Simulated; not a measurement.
# KI: results and run times by method

The system is a periodic cell of composition KI. A run at the HSE06 level (64 atoms, 1×1×1 k mesh) finished in 66 s, on one NVIDIA H100 GPU and 11 threads of an AMD EPYC 7R13 (Zen 3). Every run below took under five minutes.

Cell: 64 atoms, space group Fm-3m, edges of 14.000 Å, angles of 90°, 42.87 Å³ per atom. Single points with forces, populations and analysis of states, computed with an electronic-structure code. Settings: a 1×1×1 k mesh; no spin polarisation. Hardware for each run: one NVIDIA H100 GPU and 11 threads of an AMD EPYC 7R13 (Zen 3).
- r²SCAN (plane waves to 500 eV with PAW; also fields on a grid): 9.9 s; gap 4.68 eV
- HSE06 (plane waves to 420 eV with PAW): 66 s; gap 5.04 eV

No cost ratio is given, since the runs differ in settings.

The HSE06 run was launched with `dft run in.yaml --threads 11 --pin off --max-ram 154850MiB --runs-dir r --events-out ev --progress --plain --backend cuda --devices 0, --max-vram 75GiB`.

Times are wall-clock times, each measured once on a host shared with other jobs, which makes it rough. Other jobs may have used the GPU too. The times of the program are those of a development build of December 2026. Gaps are read on the k mesh, which can miss the band edges. The results hold for the settings shown, and need not be converged.
